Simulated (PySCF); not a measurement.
# What mPW1PW91 and PBE0 cost for C5H7NO

C5H7NO (SMILES CC(=O)CCC#N) has 14 atoms, and is taken here as neutral and with spin multiplicity 1. A run at the PBE0/def2-SVP level (133 basis functions) took 6.3 s in PySCF, on 1 thread of an Arm Neoverse V1. Every run below took under a minute.

Neighbour distances: C–O 1.20 Å, C–N 1.14 Å, C–C 1.44 to 1.53 Å, C–H 1.09 Å. NMR calculation, computed with PySCF 2.14.0 (with in-house routines). Settings: pcSseg-1 (154 functions); density fitting; continuum solvent, benzene. mPW1PW91 took 14 s on 1 thread of an Arm Neoverse V1. Result: mean C shielding 100.4 ppm, mean H shielding 29.19 ppm, HOMO–LUMO gap 7.03 eV.

The geometry is the same as above. Single point, run with PySCF 2.14.0 (with in-house routines). Settings: def2-SVP (133 functions); density fitting; continuum solvent, benzene. PBE0 took 6.3 s on 1 thread of an Arm Neoverse V1. Result: energy −324.09318 hartree, HOMO–LUMO gap 7.02 eV, dipole 5.27 D.

Times are wall-clock times, each measured once on a shared host, where other jobs can slow it. The results hold for the settings shown, and need not be converged.
